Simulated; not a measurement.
# Timings for C18H14S: PBE, PBE0 and more

C18H14S has 33 atoms, and is taken here with a charge of −1 and with spin multiplicity 2. A run at the PBE0-D4/def2-TZVP level (679 basis functions) finished in 4.7 s, on one NVIDIA H100 GPU and 2 threads of an AMD EPYC 7R13 (Zen 3).

Neighbour distances: C–S 1.77 Å, C–C 1.39 to 1.48 Å, S–H 1.35 Å, C–H 1.09 Å. Single points, computed with an electronic-structure code. Settings: def2-TZVP (679 functions); unrestricted; no search from other starts; density fitting. Each one ran with one NVIDIA H100 GPU and 2 threads of an AMD EPYC 7R13 (Zen 3).

| Method | Energy (hartree) | Wall time | Notes |
| --- | --- | --- | --- |
| PBE-D4 | −1091.79792 | 4.2 s | started from an earlier run |
| HF | −1087.53639 | 4.2 s | started from an earlier run |
| PBE0-D4 | −1091.88081 | 4.7 s |  |

No ratio to PBE-D4 is drawn for PBE0-D4, since the runs differ in settings. The highest filled level lies above zero in at least one run, where the extra charge is then held only by the finite basis. ⟨S²⟩ of the unrestricted determinant reaches 1.71, against 0.75 for a pure spin state.

The starting geometry is the same as above. Geometry optimisation, computed with an electronic-structure code. Settings: def2-SVP (340 functions); unrestricted; no search from other starts. r²SCAN-D4 took 44 s on one NVIDIA H100 GPU and 2 threads of an AMD EPYC 7R13 (Zen 3). Result: energy −1091.53418 hartree.

The highest filled level lies above zero in at least one run, where the extra charge is then held only by the finite basis.

The PBE0-D4/def2-TZVP run was launched with `dft run in.yaml --threads 2 --pin off --events-out ev --progress --plain --max-ram 22528MiB --backend cuda --devices 0, --max-vram 18GiB`.

Each time is the wall time of a single run on a host shared with other jobs, which makes it rough. Other jobs may have used the GPU too. The program was a development build of December 2026, and later builds may differ in speed. Results belong to these settings; their convergence is not shown here.
